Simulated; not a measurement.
# What PBE and r²SCAN cost for NaTaO

The system is a crystal of composition NaTaO. A run at the r²SCAN level (6 atoms, 12×12×4 k mesh) finished in 28 s, on 1 thread of an Arm Neoverse V1.

Cell: 6 atoms, space group P-3m1, edges of 3.026, 3.026 and 11.418 Å, angles of 90°, 90° and 120°, 15.09 Å³ per atom. Single points with forces and stress, run with an electronic-structure code. Settings: a 12×12×4 k mesh; no spin polarisation. Each one ran with 1 thread of an Arm Neoverse V1.

| Method | Basis | Gap (eV) | Pressure (GPa) | Largest force (eV/Å) | Wall time | Notes |
| --- | --- | --- | --- | --- | --- | --- |
| PBE | PAW, 420 eV | none | 0.0 | 0.003 | 1.8 min | also bands on a path, DOS, Bader charges, populations and fields on a grid |
| r²SCAN | PAW, 500 eV | none | −3.2 | 0.207 | 28 s |  |

No ratio is drawn from the two times, since the runs differ in settings.

The r²SCAN run was launched with `dft run input.yaml --threads 1 --pin off --max-ram 2560MiB --backend cpu --events-out ev --progress --plain --runs-dir out`.

Each time is the wall time of a single run on a shared host, where other jobs can slow it. The times of the program are those of a development build of December 2026. Results belong to these settings; their convergence is not shown here.
